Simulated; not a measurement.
# C2H6BrSi2: results and run times by method

C2H6BrSi2 has 11 atoms, and is taken here with a charge of +1 and with spin multiplicity 1. A run at the r²SCAN-D4/def2-SVP level (126 basis functions) needed 2.9 s, on 2 threads of an AMD EPYC 7R43 (Zen 3). Every run below took under ten seconds.

Neighbour distances: Si–Br 2.20 Å, Si–C 1.89 to 1.97 Å, Si–H 1.45 Å, C–H 1.09 Å. Single points, run with an electronic-structure code. Each one ran with 2 threads of an AMD EPYC 7R43 (Zen 3).

| Method | Basis | Energy (hartree) | Wall time | Notes |
| --- | --- | --- | --- | --- |
| r²SCAN-D4 | def2-SVP (126 functions) | −3232.04214 | 2.9 s | no search from other starts |
| HF | STO-3G (52 functions) | −3194.04248 | 0.51 s |  |

No cost ratio is given, since the runs differ in settings.

The r²SCAN-D4/def2-SVP run was launched with `dft run input.yaml --threads 2 --pin off --max-ram 4350MiB --events-out events.jsonl --progress --plain --runs-dir runs`.

Times are wall-clock times, each measured once on a shared host, where other jobs can slow it. The times of the program are those of a development build of December 2026. Unless noted, its times include a search for a lower state from other starts. Results belong to these settings; their convergence is not shown here.
